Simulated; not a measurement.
# What r²SCAN and CCSD(T) cost for C2P2

C2P2 has 4 atoms, and is taken here as neutral and with spin multiplicity 1. A run at the CCSD(T)/def2-TZVPP level (146 basis functions) finished in 15 s, on 1 thread of an Arm Neoverse V1. Every run below took under a minute.

Neighbour distances: C–P 1.60 to 1.92 Å, C–C 1.41 Å. Single points, run with an electronic-structure code. Hardware for each run: 1 thread of an Arm Neoverse V1.
- PBE0 (def2-TZVPD, 160 functions; also forces): 5.4 s; energy −758.44779 hartree, HOMO–LUMO gap 3.38 eV, dipole 2.00 D
- CCSD(T) (def2-TZVPP, 146 functions; 12 frozen orbitals): 15 s; energy −757.71871 hartree, correlation energy −0.64528 hartree

No cost ratio is given, since the runs differ in settings.

Another geometry was used too. Neighbour distances: C–P 1.61 to 1.90 Å, C–C 1.41 Å. Single point, run with an electronic-structure code. Settings: def2-SVP (64 functions); no search from other starts. r²SCAN-D4 took 1.5 s on 1 thread of an Arm Neoverse V1. Result: energy −758.38622 hartree.

The CCSD(T)/def2-TZVPP run was launched with `dft run input.yaml --threads 1 --pin off --max-ram 2610MiB --events-out events.jsonl --progress --plain --runs-dir runs`.

Each time is the wall time of a single run on a shared host, where other jobs can slow it. The times of the program are those of a development build of December 2026. Unless noted, its times include a search for a lower state from other starts. Results belong to these settings; their convergence is not shown here.
